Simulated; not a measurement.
What PBE and PBE0 cost for SbTe4

SbTe4 has 5 atoms, and is taken here with a charge of −1 and with spin multiplicity 3, which need not be its ground state. A run at the PBE0-D4/def2-TZVPD level (292 basis functions) finished in 63 s, on 4 threads of an Intel Xeon 6975P-C (Granite Rapids).

Neighbour distances: Te–Te 2.74 to 2.77 Å, Sb–Te 2.78 to 2.79 Å. Single points, computed with an electronic-structure code. Settings: def2-TZVPD (292 functions); unrestricted; no search from other starts; core potential. Hardware for each run: 4 threads of an Intel Xeon 6975P-C (Granite Rapids).

Method     Energy (hartree)  Wall time  Notes
PBE-D4     −1312.56902       8.5 s      started from an earlier run
r²SCAN-D4  −1313.08861       36 s       started from an earlier run
PBE0-D4    −1312.63297       63 s

No ratio to PBE-D4 is drawn for r²SCAN-D4 or PBE0-D4, because of different settings or a start from an earlier run. The highest filled level lies above zero in at least one run, where the extra charge is then held only by the finite basis.

The PBE0-D4 run was launched with:
    dft run in.yaml --threads 4 --pin off --events-out ev --progress --plain --max-ram 8704MiB

Times are wall-clock times, each measured once on a shared host, where other jobs can slow it. The times of the program are those of a development build of December 2026. The results hold for the settings shown, and need not be converged.
